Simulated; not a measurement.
# Timings for LiLa15O23: PBE, HSE06 and more

The system is a supercell of composition LiLa15O23. A run at the HSE06 level (39 atoms, 1×1×1 shifted k mesh) finished in 74 s, on 8 threads of an Intel Xeon 6975P-C (Granite Rapids), building on an earlier run. Every run below took under five minutes.

Cell: 39 atoms, edges of 7.881, 7.881 and 12.376 Å, angles of 90°, 90° and 120°, 17.07 Å³ per atom. Single points with forces, run with an electronic-structure code. Settings: a 1×1×1 shifted k mesh; no spin polarisation. Hardware for each run: 8 threads of an Intel Xeon 6975P-C (Granite Rapids).

| Method | Basis | Gap (eV) | Largest force (eV/Å) | Wall time | Notes |
| --- | --- | --- | --- | --- | --- |
| PBE | PAW (an earlier set), 550 eV | 3.59 | 0.024 | 6.3 s |  |
| r²SCAN | PAW (an earlier set), 500 eV | 3.92 | 0.069 | 6.7 s |  |
| HSE06 | PAW (an earlier set), 420 eV | 4.95 | 0.181 | 74 s | started from an earlier run; also populations and analysis of states |

No ratio to PBE is drawn for r²SCAN or HSE06, since the runs differ in settings.

The HSE06 run was launched with `dft run input.yaml --threads 8 --pin off --max-ram 19783MiB --backend cpu --events-out ev --progress --plain --runs-dir out`.

Each time is the wall time of a single run on a host shared with other jobs, which makes it rough. The program was a development build of December 2026, and later builds may differ in speed. Gaps lie between the cell's highest filled and lowest empty level on the k mesh. The 1×1×1 mesh is coarse, and a denser one would cost more. Results belong to these settings; their convergence is not shown here.
